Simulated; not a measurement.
# Al12P10F6 at 4 levels of theory: results, times and hardware

Al12P10F6 has 28 atoms, and is taken here with a charge of +1 and with spin multiplicity 2. A run at the PBE0-D4/def2-SVP level (480 basis functions) finished in 12 s, on one NVIDIA H100 GPU and 2 threads of an AMD EPYC 7R13 (Zen 3). Every run below took under a minute.

Neighbour distances: Al–P 2.26 to 2.60 Å, Al–Al 2.60 to 2.97 Å, Al–F 1.68 to 1.92 Å. Single points, run with an electronic-structure code. Settings: unrestricted; no search from other starts; density fitting. Each one ran with one NVIDIA H100 GPU and 2 threads of an AMD EPYC 7R13 (Zen 3).

| Method | Basis | Energy (hartree) | Wall time | Notes |
| --- | --- | --- | --- | --- |
| PBE-D4 | def2-SVP (480 functions) | −6916.73349 | 8.5 s | started from an earlier run |
| HF | 6-31G* (480 functions) | −6907.61078 | 16 s |  |
| PBE0-D4 | def2-SVP (480 functions) | −6917.27361 | 12 s |  |
| r²SCANh-D4 | def2-SVP (480 functions) | −6919.55326 | 13 s | started from an earlier run |

No ratio to PBE-D4/def2-SVP is drawn for PBE0-D4/def2-SVP or r²SCANh-D4/def2-SVP, because of different settings or a start from an earlier run.

The PBE0-D4/def2-SVP run was launched with `dft run in.yaml --threads 2 --pin off --events-out ev --progress --plain --max-ram 32768MiB --backend cuda --devices 0, --max-vram 18GiB`.

Each time is the wall time of a single run on a host shared with other jobs, which makes it rough. Other jobs may have used the GPU too. The program was a development build of December 2026, and later builds may differ in speed. Results belong to these settings; their convergence is not shown here.
